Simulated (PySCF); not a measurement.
# C5H8O3 at 2 levels of theory: results, times and hardware

C5H8O3 has 16 atoms, and is taken here with a charge of +1 and with spin multiplicity 2. A run at the ωB97X-D3(BJ)/ma-def2-SVP level (184 basis functions) needed 1.8 min in PySCF, on 1 thread of an Intel Xeon 6975P-C (Granite Rapids). Every run below took under five minutes.

Neighbour distances: C–O 1.19 to 1.42 Å, C–C 1.51 to 1.52 Å, C–H 1.10 Å. Single points, run with PySCF 2.14.0 (with in-house routines). Settings: unrestricted; density fitting. Hardware for each run: 1 thread of an Intel Xeon 6975P-C (Granite Rapids).

| Method | Basis | Energy (hartree) | Wall time |
| --- | --- | --- | --- |
| PBE-D3(BJ) | 6-31G* (128 functions) | −420.18081 | 47 s |
| ωB97X-D3(BJ) | ma-def2-SVP (184 functions) | −420.47561 | 1.8 min |

No cost ratio is given, since the runs differ in settings.

Times are wall-clock times, each measured once on a shared host, where other jobs can slow it. Results belong to these settings; their convergence is not shown here.
